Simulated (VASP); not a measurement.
# Timings for Sc: PBEsol and r²SCAN

The system is a crystal of composition Sc. A run at the r²SCAN level (6 atoms, 15×15×4 k mesh) needed 25 min in VASP, with 1 MPI rank on an AMD EPYC (Zen 5).

Cell: 6 atoms, space group P6_222, edges of 3.195, 3.195 and 16.072 Å, angles of 90°, 90° and 120°, 23.68 Å³ per atom. Single point with forces and stress, run with VASP 6.6.1. Settings: plane waves to 500 eV with PAW (Sc_sv); a 15×15×4 k mesh; no spin polarisation. PBEsol took 3.9 min with 1 MPI rank on an Intel Xeon. Result: no gap, pressure 0.0 GPa.

Another cell: 6 atoms, space group P6_222, edges of 3.259, 3.259 and 16.277 Å, angles of 90°, 90° and 120°, 24.95 Å³ per atom. Single point with forces, stress and fields on a grid, computed with VASP 6.6.1. Settings: plane waves to 520 eV with PAW (Sc_sv); a 15×15×4 k mesh; no spin polarisation. r²SCAN took 25 min with 1 MPI rank on an AMD EPYC (Zen 5). Result: no gap, pressure 0.2 GPa.

The time of r²SCAN includes a first step with PBE, which took 5.1 min.

Each step of the r²SCAN run was launched with `mpirun -np 1 vasp_std > vasp.out`.

Times are wall-clock times, each measured once on a shared host, where other jobs can slow it. Results belong to these settings; their convergence is not shown here.
